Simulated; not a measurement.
# C3H6AgB: results and run times by method

C3H6AgB (SMILES CC1C[B]1[Ag]) has 11 atoms, and is taken here as neutral and with spin multiplicity 1. A run at the r²SCAN-D4/def2-SVP level (117 basis functions) needed 3.0 s, on 2 threads of an Arm Neoverse V1.

Neighbour distances: Ag–B 2.10 Å, C–C 1.51 to 1.52 Å, B–C 1.57 Å, C–H 1.08 to 1.09 Å. Single points, computed with an electronic-structure code. Each one ran with 2 threads of an Arm Neoverse V1.

| Method | Basis | Energy (hartree) | Wall time | Notes |
| --- | --- | --- | --- | --- |
| r²SCAN-D4 | def2-SVP (117 functions) | −289.52416 | 3.0 s | no search from other starts; core potential |
| HF | STO-3G (53 functions) | −5286.53332 | 0.93 s |  |

No ratio is drawn from the two times, since the runs differ in settings.

The r²SCAN-D4/def2-SVP run was launched with `dft run input.yaml --threads 2 --pin off --max-ram 4350MiB --events-out events.jsonl --progress --plain --runs-dir runs`.

Times are wall-clock times, each measured once on a shared host, where other jobs can slow it. The times of the program are those of a development build of December 2026. Unless noted, its times include a search for a lower state from other starts. The results hold for the settings shown, and need not be converged.
